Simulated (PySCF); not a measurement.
# NaSiAsH5 at 2 levels of theory: results, times and hardware

NaSiAsH5 has 8 atoms, and is taken here with a charge of +1 and with spin multiplicity 1. An NMR calculation at the PBE0/pcSseg-1 level (106 basis functions) took 4.0 s in PySCF, on 1 thread of an Arm Neoverse V2. Every run below took under ten seconds.

Neighbour distances: Si–As 2.38 Å, Na–As 2.91 Å, As–H 1.51 Å, Si–H 1.49 Å. NMR calculation, computed with PySCF 2.14.0 (with in-house routines). Settings: pcSseg-1 (106 functions); density fitting. PBE0 took 4.0 s on 1 thread of an Arm Neoverse V2. Result: mean H shielding 27.31 ppm, HOMO–LUMO gap 6.43 eV.

The geometry is the same as above. Single point, run with PySCF 2.14.0 (with in-house routines). Settings: def2-TZVPD (177 functions); density fitting. ωB97X-D3(BJ) took 4.8 s on 1 thread of an Arm Neoverse V2. Result: energy −2690.48767 hartree, HOMO–LUMO gap 9.99 eV.

Each time is the wall time of a single run on a shared host, where other jobs can slow it. Results belong to these settings; their convergence is not shown here.
